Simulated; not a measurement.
# How long does r²SCAN take for CH6B2N?

CH6B2N (SMILES [H]B=[NH+]CB) has 10 atoms, and is taken here with a charge of +1 and with spin multiplicity 1. A run at the r²SCAN-D4/def2-SVP level (86 basis functions) needed 0.58 s, on 2 threads of an Intel Xeon 6975P-C (Granite Rapids).

Neighbour distances include: C–N 1.46 Å, B–N 1.34 Å, B–C 1.56 Å, N–H 1.01 Å. Single points, run with an electronic-structure code. Each one ran with 2 threads of an Intel Xeon 6975P-C (Granite Rapids).

| Method | Basis | Energy (hartree) | HOMO–LUMO gap (eV) | Wall time | Notes |
| --- | --- | --- | --- | --- | --- |
| r²SCAN-D4 | def2-SVP (86 functions) | −145.65194 | 4.62 | 0.58 s | no search from other starts |
| HF | STO-3G (26 functions) | −143.15539 | – | 0.08 s |  |

No cost ratio is given, since the runs differ in settings.

The r²SCAN-D4/def2-SVP run was launched with `dft run input.yaml --threads 2 --pin off --max-ram 4350MiB --events-out events.jsonl --progress --plain --runs-dir runs`.

Each time is the wall time of a single run on a host shared with other jobs, which makes it rough. The times of the program are those of a development build of December 2026. Unless noted, its times include a search for a lower state from other starts. Results belong to these settings; their convergence is not shown here.
